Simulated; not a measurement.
# What LDA and CCSD(T) cost for CH7AsInN

CH7AsInN has 11 atoms, and is taken here as neutral and with spin multiplicity 1. A run at the CCSD(T)/def2-TZVPP level (258 basis functions) took 4.4 min, on 4 threads of an AMD EPYC 7R13 (Zen 3). Every run below took under five minutes.

Neighbour distances include: In–As 3.24 Å, In–C 2.17 Å, C–As 2.00 Å, C–N 1.45 Å. Single points, computed with an electronic-structure code. Settings: core potential. Each one ran with 4 threads of an AMD EPYC 7R13 (Zen 3).

| Method | Basis | Energy (hartree) | Correlation energy (hartree) | HOMO–LUMO gap (eV) | Dipole (D) | Wall time | Notes |
| --- | --- | --- | --- | --- | --- | --- | --- |
| LDA | def2-TZVPP (258 functions) | −2518.60249 | – | 2.51 | – | 1.6 s |  |
| revPBE-D4 | def2-TZVPP (258 functions) | −2522.92987 | – | 2.67 | – | 2.2 s |  |
| B97M-V | def2-TZVPP (258 functions) | −2522.64391 | – | 2.86 | – | 9.0 s |  |
| r²SCAN-D4 | def2-TZVPP (258 functions) | −2523.06640 | – | 3.04 | 1.59 | 4.7 s | also forces |
| HSE06-D4 | def2-TZVPP (258 functions) | −2522.67360 | – | 3.61 | – | 4.2 s |  |
| LC-ωPBE | def2-TZVPP (258 functions) | −2522.73058 | – | 8.61 | – | 3.4 s |  |
| PBE0-D4 | def2-TZVPP (258 functions) | −2522.67943 | – | 4.34 | – | 3.4 s |  |
| B2PLYP | def2-TZVPP (258 functions) | −2522.38305 | – | – | – | 7.0 s | 15 frozen orbitals |
| MP2 | def2-QZVPP (495 functions) | −2521.28788 | −1.46599 | – | – | 23 s | 15 frozen orbitals |
| RPA@PBE | def2-TZVPP (258 functions) | −2521.21756 | −1.51689 | – | – | 6.0 s | 15 frozen orbitals |
| CCSD(T) | def2-TZVPP (258 functions) | −2520.80315 | −1.03274 | – | – | 4.4 min | 15 frozen orbitals |

With matching settings and hardware, B2PLYP/def2-TZVPP took about 4.5 times as long as LDA/def2-TZVPP, RPA@PBE/def2-TZVPP about 3.9 times and CCSD(T)/def2-TZVPP about 170 times. No ratio to LDA/def2-TZVPP is drawn for r²SCAN-D4/def2-TZVPP or MP2/def2-QZVPP, since the runs differ in settings.

The CCSD(T)/def2-TZVPP run was launched with `dft run in.yaml --threads 4 --pin off --events-out ev --progress --plain --max-ram 10444MiB`.

Times are wall-clock times, each measured once on a host shared with other jobs, which makes it rough. The program was a development build of December 2026, and later builds may differ in speed. Unless noted, its times include a search for a lower state from other starts. The results hold for the settings shown, and need not be converged.
